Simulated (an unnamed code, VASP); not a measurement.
LiMg2: results and run times by method

The system is a crystal of composition LiMg2. A relaxation of cell and atoms at the r²SCAN level (3 atoms, 6×12×12 k mesh) took 38 min in VASP, with 1 MPI rank on a virtual AMD Turin.

Starting cell: 3 atoms, space group P4/mmm, edges of 7.282, 3.093 and 3.093 Å, angles of 90°, 23.22 Å³ per atom. Relaxation of cell and atoms, computed with VASP 6.6.1. Settings: plane waves to 600 eV with PAW (Li_sv, Mg); a 6×12×12 k mesh; no spin polarisation. r²SCAN took 38 min with 1 MPI rank on a virtual AMD Turin. Result: relaxed volume 22.81 Å³/atom, no gap.

The time of r²SCAN includes a first step with PBE, which took 65 s. A busy host probably lengthened the run of r²SCAN.

Starting cell: 3 atoms, space group P4/mmm, edges of 4.866, 3.407 and 4.865 Å, angles of 90°, 26.89 Å³ per atom. Relaxation of cell and atoms, computed with the unnamed code. Settings: plane waves to 420 eV with PAW; a 4×6×4 k mesh; no spin polarisation; PBE. Result: relaxed volume 24.27 Å³/atom, no gap.

Each step of the r²SCAN run was launched with:
    mpirun -np 1 vasp_std > vasp.out

Each time is the wall time of a single run on a host shared with other jobs, which makes it rough. The unnamed code was a development build of December 2026. The results hold for the settings shown, and need not be converged.
